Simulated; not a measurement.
The cost of calculations on GeN

GeN has 2 atoms, and is taken here with a charge of −1 and with spin multiplicity 3, which need not be its ground state. A run at the CCSDT(Q)/aug-cc-pVDZ level (59 basis functions) took 66 s, on 1 thread of an Intel Xeon 6975P-C (Granite Rapids). Every run below took under five minutes.

Neighbour distances: Ge–N 1.82 Å. Single points, run with an electronic-structure code.

Method    Basis                        Energy (hartree)  Correlation energy (hartree)  Wall time  Hardware                                            Notes
LDA       aug-cc-pVDZ (59 functions)   −2128.03113       –                             3.3 s      1 thread, Intel Xeon 6975P-C (Granite Rapids)       unrestricted
PBE       aug-cc-pVDZ (59 functions)   −2131.26869       –                             7.0 s      1 thread, Intel Xeon 6975P-C (Granite Rapids)       unrestricted
r²SCAN    aug-cc-pVDZ (59 functions)   −2131.60116       –                             12 s       1 thread, Intel Xeon 6975P-C (Granite Rapids)       unrestricted
HF        aug-cc-pVDZ (59 functions)   −2129.71950       –                             6.5 s      1 thread, Intel Xeon 6975P-C (Granite Rapids)       unrestricted
B3LYP     aug-cc-pVDZ (59 functions)   −2131.68968       –                             6.0 s      1 thread, Intel Xeon 6975P-C (Granite Rapids)       unrestricted
PBE0      aug-cc-pVDZ (59 functions)   −2131.31310       –                             3.8 s      1 thread, Intel Xeon 6975P-C (Granite Rapids)       unrestricted
ωB97M-V   aug-cc-pVDZ (59 functions)   −2131.50919       –                             12 s       1 thread, Intel Xeon 6975P-C (Granite Rapids)       unrestricted
B2PLYP    aug-cc-pVDZ (59 functions)   −2131.17509       –                             6.5 s      1 thread, Intel Xeon 6975P-C (Granite Rapids)       15 frozen orbitals; unrestricted
MP2       6-31G (38 functions)         −2129.49061       −0.14070                      1.9 s      1 thread, Intel Xeon 6975P-C (Granite Rapids)       15 frozen orbitals; restricted open-shell
RPA@PBE   aug-cc-pVDZ (59 functions)   −2130.06151       −0.38710                      7.5 s      1 thread, Intel Xeon 6975P-C (Granite Rapids)       15 frozen orbitals; unrestricted
CCSD(T)   aug-cc-pVDZ (59 functions)   −2129.96343       −0.24393                      28 s       1 thread, Intel Xeon 6975P-C (Granite Rapids)       15 frozen orbitals; unrestricted
CCSD(T)   aug-cc-pVTZ (105 functions)  −2130.09065       −0.31339                      69 s       1 × NVIDIA H100 + 2 threads, AMD EPYC 7R13 (Zen 3)  15 frozen orbitals; restricted open-shell; also forces
CCSDT(Q)  aug-cc-pVDZ (59 functions)   −2129.97789       −0.28115                      66 s       1 thread, Intel Xeon 6975P-C (Granite Rapids)       15 frozen orbitals; restricted open-shell

No ratio to PBE/aug-cc-pVDZ is drawn for the higher levels, because of different hardware or settings or searches for a lower state. The highest filled level lies above zero in at least one run, where the extra charge is then held only by the finite basis. ⟨S²⟩ of the unrestricted determinant reaches 2.65, against 2.00 for a pure spin state. The T1 diagnostic reaches 0.093, so coupled cluster is less dependable here than usual.

The CCSDT(Q)/aug-cc-pVDZ run was launched with:
    dft run in.yaml --threads 1 --pin off --events-out ev --progress --plain --max-ram 2393MiB

Each time is the wall time of a single run on a shared host, where other jobs can slow it. Other jobs may have used the GPU too. The times of the program are those of a development build of December 2026. Unless noted, its times include a search for a lower state from other starts. The results hold for the settings shown, and need not be converged.
